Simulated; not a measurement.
Timings for Cu36: PBE, r²SCAN and more

The system is a slab of composition Cu36. A run at the r²SCAN level (36 atoms, 4×4×1 k mesh) took 36 s, on one NVIDIA H100 GPU and 2 threads of an AMD EPYC 7R13 (Zen 3). Every run below took under a minute.

Cell: 36 atoms, edges of 7.658, 7.658 and 22.753 Å, angles of 90°, 90° and 60°. Single points with forces, run with an electronic-structure code. Settings: a 4×4×1 k mesh; no spin polarisation. Hardware for each run: one NVIDIA H100 GPU and 2 threads of an AMD EPYC 7R13 (Zen 3).

Method         Basis        Gap (eV)  Largest force (eV/Å)  Wall time
PBE            PAW, 420 eV  none      0.260                 21 s
revPBE-D3(BJ)  PAW, 420 eV  none      0.229                 22 s
r²SCAN         PAW, 500 eV  none      0.269                 36 s

No ratio to PBE is drawn for r²SCAN, since the runs differ in settings.

Each time is the wall time of a single run on a host shared with other jobs, which makes it rough. Other jobs may have used the GPU too. The times of the program are those of a development build of December 2026. The results hold for the settings shown, and need not be converged.
